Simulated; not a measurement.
Ca32NF63 at 2 levels of theory: results, times and hardware

The system is a supercell of composition Ca32NF63 with a charge of −2 per cell. A run at the HSE06 level (96 atoms, 1×1×1 shifted k mesh) finished in 29 s, on one NVIDIA GB200 GPU and 8 threads of an Arm Neoverse V2. Every run below took under a minute.

Cell: 96 atoms, edges of 10.843 Å, angles of 90°, 13.28 Å³ per atom. Single points with forces, populations and analysis of states, run with an electronic-structure code. Settings: a 1×1×1 shifted k mesh; no spin polarisation; symmetry off. Hardware for each run: one NVIDIA GB200 GPU and 8 threads of an Arm Neoverse V2.

Method  Basis        Gap (eV)  Largest force (eV/Å)  Wall time
r²SCAN  PAW, 500 eV  3.28      0.123                 4.2 s
HSE06   PAW, 420 eV  4.09      0.037                 29 s

No ratio is drawn from the two times, since the runs differ in settings.

Starting cell: 96 atoms, edges of 10.843 Å, angles of 90°, 13.28 Å³ per atom. Its atoms' positions may differ from those above. Relaxation of the atoms, run with an electronic-structure code. Further output: populations and analysis of states. Settings: plane waves to 420 eV with PAW; a 1×1×1 shifted k mesh; no spin polarisation; symmetry off. HSE06 took 35 s on one NVIDIA GB200 GPU and 8 threads of an Arm Neoverse V2. Result: gap 4.13 eV.

The HSE06 (single point) run was launched with:
    dft run in.yaml --threads 8 --pin off --max-ram 118750MiB --runs-dir r --events-out ev --progress --plain --backend cuda --devices 0, --max-vram 170GiB

Times are wall-clock times, each measured once on a host shared with other jobs, which makes it rough. Other jobs may have used the GPU too. The program was a development build of December 2026, and later builds may differ in speed. Gaps lie between the cell's highest filled and lowest empty level on the k mesh. The results hold for the settings shown, and need not be converged.
